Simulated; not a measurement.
# GaIF2: results and run times by method

GaIF2 (SMILES [F][Ga]([F])[I]) has 4 atoms, and is taken here as neutral and with spin multiplicity 3, which need not be its ground state. A run at the CCSD(T)/def2-SVP level (86 basis functions) finished in 30 s, on 2 threads of an Arm Neoverse V2. Every run below took under a minute.

Neighbour distances: Ga–I 2.87 Å, Ga–F 1.76 to 1.82 Å. Single points, run with an electronic-structure code. Settings: unrestricted; core potential. Each run used 2 threads of an Arm Neoverse V2.
- MP2 (def2-TZVPP, 160 functions; 15 frozen orbitals): 15 s; energy −2420.11303 hartree, correlation energy −1.18106 hartree
- CCSD(T) (def2-SVP, 86 functions; 15 frozen orbitals): 30 s; energy −2419.10318 hartree, correlation energy −0.68691 hartree

No cost ratio is given, since the runs differ in settings.

Another geometry was used too. Neighbour distances: Ga–I 2.44 Å, Ga–F 1.74 Å. Single point, computed with an electronic-structure code. Settings: def2-TZVPD (193 functions); unrestricted; core potential. PBE0 took 38 s on 2 threads of an Arm Neoverse V2. Result: energy −2421.87971 hartree.

The CCSD(T)/def2-SVP run was launched with `dft run input.yaml --threads 2 --pin off --max-ram 5220MiB --events-out events.jsonl --progress --plain --runs-dir runs`.

Times are wall-clock times, each measured once on a shared host, where other jobs can slow it. The times of the program are those of a development build of December 2026. Unless noted, its times include a search for a lower state from other starts. Results belong to these settings; their convergence is not shown here.
